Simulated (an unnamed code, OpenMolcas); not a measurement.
# C2H4GaN: results and run times by method

C2H4GaN has 8 atoms, and is taken here with a charge of +1 and with spin multiplicity 2. A run at the CCSD(T)/def2-SVP level (94 basis functions) took 2.5 min in the unnamed code, on 1 thread of an Arm Neoverse V1. Every run below took under five minutes.

Neighbour distances include: Ga–C 1.93 Å, C–N 1.21 Å, C–C 1.31 Å, Ga–H 1.56 Å. Single points, run with the unnamed code. Settings: def2-SVP (94 functions); unrestricted. Each one ran with 1 thread of an Arm Neoverse V1.

| Method | Energy (hartree) | Correlation energy (hartree) | Wall time | Notes |
| --- | --- | --- | --- | --- |
| PBE | −2057.02757 | – | 23 s |  |
| SVWN5 | −2053.28905 | – | 11 s |  |
| r²SCAN | −2057.40045 | – | 35 s |  |
| HF | −2055.05957 | – | 11 s |  |
| B3LYP | −2057.53628 | – | 23 s |  |
| PBE0 | −2057.07128 | – | 22 s |  |
| ωB97M-V | −2057.31913 | – | 3.1 min |  |
| B2PLYP | −2056.97434 | – | 34 s | 12 frozen orbitals |
| MP2 | −2055.64924 | −0.58967 | 11 s | 12 frozen orbitals |
| RPA@PBE | −2055.95582 | −0.96856 | 49 s | 12 frozen orbitals |
| CCSD(T) | −2055.70451 | −0.64494 | 2.5 min | 12 frozen orbitals |

No ratio to PBE is drawn for the higher levels, because of different settings or searches for a lower state. ⟨S²⟩ of the unrestricted determinant reaches 0.91, against 0.75 for a pure spin state. MP2 gives 91 % of the correlation energy of CCSD(T).

The geometry is the same as above. Single points, run with OpenMolcas 26.06. Settings: def2-SVP (94 functions); unrestricted. Each run used 1 thread of an Intel Xeon 6975P-C (Granite Rapids).

| Method | Energy (hartree) |
| --- | --- |
| PBE | −2057.02757 |
| r²SCAN | −2057.40036 |
| HF | −2055.05957 |
| B3LYP | −2057.53628 |

⟨S²⟩ of the unrestricted determinant reaches 0.91, against 0.75 for a pure spin state.

The CCSD(T) run was launched with `dft run in.yaml --threads 1 --pin off --max-ram 3480MiB --events-out events.jsonl --progress --plain --runs-dir runs`.

Times are wall-clock times, each measured once on a shared host, where other jobs can slow it. The unnamed code was a development build of December 2026, and later builds may differ in speed. Unless noted, its times include a search for a lower state from other starts. Results belong to these settings; their convergence is not shown here.
